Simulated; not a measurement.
# The cost of calculations on CH6BNS

CH6BNS has 10 atoms, and is taken here as neutral and with spin multiplicity 1. A run at the CCSD(T)/def2-TZVPP level (219 basis functions) needed 36 s, on 4 threads of an Intel Xeon Platinum 8488C (Sapphire Rapids). Every run below took under a minute.

Neighbour distances include: B–N 1.24 Å, B–C 1.53 Å, S–H 1.34 to 1.35 Å, N–H 0.99 Å. No bond of normal length joins CH4BN and H2S, which come within 2.44 Å. The geometry need not be a minimum. Single points, computed with an electronic-structure code. Each one ran with 4 threads of an Intel Xeon Platinum 8488C (Sapphire Rapids).

| Method | Basis | Energy (hartree) | Correlation energy (hartree) | HOMO–LUMO gap (eV) | Wall time | Notes |
| --- | --- | --- | --- | --- | --- | --- |
| LDA | def2-TZVPP (219 functions) | −517.07910 | – | – | 0.70 s |  |
| PBE-D4 | def2-TZVPP (219 functions) | −519.25407 | – | – | 1.0 s |  |
| B97M-V | def2-TZVPP (219 functions) | −519.49254 | – | – | 3.4 s |  |
| r²SCAN-D4 | def2-TZVPP (219 functions) | −519.48724 | – | – | 1.5 s |  |
| HF | STO-3G (30 functions) | −512.16075 | – | – | 0.10 s |  |
| B3LYP-D4 | def2-TZVPP (219 functions) | −519.63279 | – | – | 1.4 s |  |
| PBE0-D4 | def2-TZVPP (219 functions) | −519.30111 | – | 7.80 | 1.3 s |  |
| ωB97M-V | def2-TZVPP (219 functions) | −519.50525 | – | – | 3.3 s |  |
| B2PLYP | def2-TZVPP (219 functions) | −519.35617 | – | – | 2.7 s | 8 frozen orbitals |
| MP2 | def2-QZVPP (421 functions) | −518.84340 | −0.71884 | – | 12 s | 8 frozen orbitals |
| RPA@PBE | def2-TZVPP (219 functions) | −519.19688 | −1.12852 | – | 2.8 s | 8 frozen orbitals |
| CCSD(T) | def2-TZVPP (219 functions) | −518.85265 | −0.74540 | – | 36 s | 8 frozen orbitals |

With matching settings and hardware, B2PLYP/def2-TZVPP took about 2.7 times as long as PBE-D4/def2-TZVPP, RPA@PBE/def2-TZVPP about 2.8 times and CCSD(T)/def2-TZVPP about 36 times. No ratio to PBE-D4/def2-TZVPP is drawn for MP2/def2-QZVPP, since the runs differ in settings.

The CCSD(T)/def2-TZVPP run was launched with `dft run in.yaml --threads 4 --pin off --events-out ev --progress --plain --max-ram 9574MiB`.

Times are wall-clock times, each measured once on a host shared with other jobs, which makes it rough. The times of the program are those of a development build of December 2026. Unless noted, its times include a search for a lower state from other starts. The results hold for the settings shown, and need not be converged.
